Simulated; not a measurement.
# C6H9BSi: results and run times by method

C6H9BSi (SMILES [SiH3]B1C=CC=CC=C1) has 17 atoms, and is taken here as neutral and with spin multiplicity 1. A run at the CCSD(T)/def2-SVP level (161 basis functions) took 50 s, on 4 threads of an Arm Neoverse V1. Every run below took under a minute.

Neighbour distances include: B–Si 2.03 Å, C–C 1.38 to 1.42 Å, B–C 1.53 Å, Si–H 1.50 Å. Single points, computed with an electronic-structure code. Hardware for each run: 4 threads of an Arm Neoverse V1.
- MP2 (def2-TZVPP, 385 functions; 12 frozen orbitals): 17 s; energy −547.29267 hartree, correlation energy −1.17214 hartree
- CCSD(T) (def2-SVP, 161 functions; 12 frozen orbitals): 50 s; energy −546.82644 hartree, correlation energy −1.08241 hartree

No cost ratio is given, since the runs differ in settings.

Another geometry was used too. Neighbour distances include: B–Si 1.97 Å, C–C 1.36 to 1.41 Å, B–C 1.53 Å, Si–H 1.47 to 1.48 Å. Single point, run with an electronic-structure code. Settings: def2-SVP (161 functions); no search from other starts. r²SCAN-D4 took 2.4 s on 4 threads of an Arm Neoverse V1. Result: energy −547.88916 hartree.

The CCSD(T)/def2-SVP run was launched with `dft run input.yaml --threads 4 --pin off --max-ram 7830MiB --events-out events.jsonl --progress --plain --runs-dir runs`.

Times are wall-clock times, each measured once on a shared host, where other jobs can slow it. The times of the program are those of a development build of December 2026. Unless noted, its times include a search for a lower state from other starts. The results hold for the settings shown, and need not be converged.
